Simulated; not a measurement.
# B2O3 at 10 levels of theory: results, times and hardware

B2O3 has 5 atoms, and is taken here as neutral and with spin multiplicity 3, which need not be its ground state. A run at the CCSD(T)/def2-TZVPP level (155 basis functions) took 69 s, on 4 threads of an Arm Neoverse V2, building on an earlier run. Every run below took under five minutes.

Neighbour distances: B–O 1.23 to 1.39 Å. Single points, run with an electronic-structure code. Settings: unrestricted; no search from other starts. Hardware for each run: 4 threads of an Arm Neoverse V2.

| Method | Basis | Energy (hartree) | Correlation energy (hartree) | Wall time | Notes |
| --- | --- | --- | --- | --- | --- |
| PBE-D4 | def2-TZVP (155 functions) | −275.19312 | – | 1.2 s | started from an earlier run |
| revPBE-D4 | def2-TZVP (155 functions) | −275.42486 | – | 1.2 s | started from an earlier run |
| B97M-V | def2-TZVP (155 functions) | −275.44933 | – | 4.2 s | started from an earlier run |
| r²SCAN-D4 | def2-TZVP (155 functions) | −275.36279 | – | 2.7 s | started from an earlier run |
| HF | STO-3G (25 functions) | −270.34313 | – | 0.10 s |  |
| PBE0-D4 | def2-TZVP (155 functions) | −275.18700 | – | 2.1 s | started from an earlier run |
| PBE-QIDH | def2-TZVP (155 functions) | −275.13687 | – | 2.8 s | 5 frozen orbitals; started from an earlier run |
| MP2 | def2-TZVP (155 functions) | −274.92619 | −0.78701 | 1.1 s | 5 frozen orbitals; started from an earlier run |
| RPA@PBE | def2-TZVP (155 functions) | −275.31959 | −1.28150 | 2.3 s | 5 frozen orbitals; started from an earlier run |
| CCSD(T) | def2-TZVPP (155 functions) | −274.97293 | −0.83375 | 69 s | 5 frozen orbitals; started from an earlier run |

No ratio to PBE-D4/def2-TZVP is drawn for the higher levels, because of different settings or a start from an earlier run.

The CCSD(T)/def2-TZVPP run was launched with `dft run in.yaml --threads 4 --pin off --events-out ev --progress --plain --max-ram 3916MiB`.

Each time is the wall time of a single run on a shared host, where other jobs can slow it. The times of the program are those of a development build of December 2026. Results belong to these settings; their convergence is not shown here.
